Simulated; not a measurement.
# How long does PBE0 take for GaGeH3O?

GaGeH3O (SMILES [Ga][O][GeH3]) has 6 atoms, and is taken here as neutral and with spin multiplicity 3, which need not be its ground state. A run at the PBE0/def2-TZVPD level (175 basis functions) took 2.1 min, on 2 threads of an Intel Xeon Platinum 8259CL (Cascade Lake). Every run below took under five minutes.

Neighbour distances: Ge–O 1.78 Å, Ga–O 1.81 Å, Ge–H 1.54 Å. Single point, computed with an electronic-structure code. Settings: def2-TZVPD (175 functions); unrestricted. PBE0 took 2.1 min on 2 threads of an Intel Xeon Platinum 8259CL (Cascade Lake). Result: energy −4078.22769 hartree.

Another geometry was used too. Neighbour distances: Ge–O 1.74 Å, Ga–O 1.79 Å, Ge–H 1.50 Å. Single point, run with an electronic-structure code. Settings: def2-SVP (93 functions); unrestricted; no search from other starts. r²SCAN-D4 took 12 s on 2 threads of an Intel Xeon Platinum 8259CL (Cascade Lake). Result: energy −4078.17212 hartree.

The PBE0/def2-TZVPD run was launched with `dft run input.yaml --threads 2 --pin off --max-ram 4350MiB --events-out events.jsonl --progress --plain --runs-dir runs`.

Times are wall-clock times, each measured once on a shared host, where other jobs can slow it. The times of the program are those of a development build of December 2026. Unless noted, its times include a search for a lower state from other starts. Results belong to these settings; their convergence is not shown here.
